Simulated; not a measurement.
# The cost of calculations on Ir2O4

Ir2O4 has 6 atoms, and is taken here as neutral and with spin multiplicity 1. A run at the CCSD(T)/def2-SVP level (120 basis functions) finished in 67 s, on 4 threads of an Arm Neoverse V1, building on an earlier run. Every run below took under five minutes.

Neighbour distances: Ir–Ir 2.63 Å, Ir–O 1.69 to 2.03 Å. Single points, run with an electronic-structure code. Settings: no search from other starts; core potential; started from an earlier run. Hardware for each run: 4 threads of an Arm Neoverse V1.

| Method | Basis | Energy (hartree) | Correlation energy (hartree) | HOMO–LUMO gap (eV) | Dipole (D) | Wall time | Notes |
| --- | --- | --- | --- | --- | --- | --- | --- |
| LDA | def2-TZVP (204 functions) | −507.37707 | – | 0.52 | – | 1.4 s |  |
| PBE-D4 | def2-TZVP (204 functions) | −509.56775 | – | 0.50 | 1.89 | 2.8 s | also forces |
| r²SCAN-D4 | def2-TZVP (204 functions) | −509.68648 | – | 0.66 | – | 5.5 s |  |
| PBE0-D4 | def2-TZVP (204 functions) | −509.34016 | – | 2.30 | – | 3.7 s |  |
| r²SCAN0-D4 | def2-TZVP (204 functions) | −509.41635 | – | 2.44 | – | 7.0 s |  |
| PBE-QIDH | def2-TZVP (204 functions) | −508.97172 | – | – | – | 7.5 s | 4 frozen orbitals |
| MP2 | def2-TZVP (204 functions) | −508.37434 | −2.11554 | – | – | 10 s | 4 frozen orbitals |
| CCSD(T) | def2-SVP (120 functions) | −507.52705 | −1.71372 | – | – | 67 s | 4 frozen orbitals |

No ratio to PBE-D4/def2-TZVP is drawn for the higher levels, since the runs differ in settings.

The CCSD(T)/def2-SVP run was launched with `dft run in.yaml --threads 4 --pin off --events-out ev --progress --plain --max-ram 4787MiB`.

Each time is the wall time of a single run on a host shared with other jobs, which makes it rough. The program was a development build of December 2026, and later builds may differ in speed. The results hold for the settings shown, and need not be converged.
